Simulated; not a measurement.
The cost of calculations on C8H18GeO2

C8H18GeO2 (SMILES CC(C)(C)[O][Ge][O]C(C)(C)C) has 29 atoms, and is taken here as neutral and with spin multiplicity 1. A run at the CCSD(T)/def2-TZVPP level (610 basis functions) needed 96 s, on one NVIDIA H100 GPU and 11 threads of an AMD EPYC 7R13 (Zen 3). Every run below took under five minutes.

Neighbour distances: Ge–O 1.78 Å, C–O 1.42 Å, C–C 1.52 Å, C–H 1.09 Å. Single points, run with an electronic-structure code. Each run used one NVIDIA H100 GPU and 11 threads of an AMD EPYC 7R13 (Zen 3).

Method        Basis                        Energy (hartree)  Correlation energy (hartree)  HOMO–LUMO gap (eV)  Dipole (D)  Wall time  Notes
LDA           def2-TZVPP (610 functions)   −2536.17567       –                             3.41                –           2.9 s
BLYP-D4       def2-TZVPP (610 functions)   −2543.28579       –                             3.44                –           2.2 s
B97M-V        def2-TZVPP (610 functions)   −2542.96528       –                             3.83                –           3.5 s
r²SCAN-D4     def2-TZVPP (610 functions)   −2543.11294       –                             3.74                1.13        2.8 s      also forces
CAM-B3LYP-D4  def2-TZVPP (610 functions)   −2543.29717       –                             7.74                –           3.0 s
HSE06-D4      def2-TZVPP (610 functions)   −2542.56307       –                             4.61                –           2.8 s
PBE0-D4       def2-TZVPP (610 functions)   −2542.59096       –                             5.39                –           2.6 s
PBE-QIDH      def2-TZVPP (610 functions)   −2542.18192       –                             –                   –           3.8 s      19 frozen orbitals
MP2           def2-QZVPP (1199 functions)  −2541.32026       −2.50813                      –                   –           11 s       19 frozen orbitals
RPA@PBE       def2-TZVPP (610 functions)   −2542.04675       −3.43536                      –                   –           5.5 s      19 frozen orbitals
CCSD(T)       def2-TZVPP (610 functions)   −2541.03714       −2.28911                      –                   –           96 s       19 frozen orbitals

No ratio to LDA/def2-TZVPP is drawn for the higher levels, because of different settings or a GPU on a shared host.

The CCSD(T)/def2-TZVPP run was launched with:
    dft run in.yaml --threads 11 --pin off --events-out ev --progress --plain --max-ram 174080MiB --backend cuda --devices 0, --max-vram 75GiB

Each time is the wall time of a single run on a host shared with other jobs, which makes it rough. The program was a development build of December 2026, and later builds may differ in speed. Unless noted, its times include a search for a lower state from other starts. The results hold for the settings shown, and need not be converged.
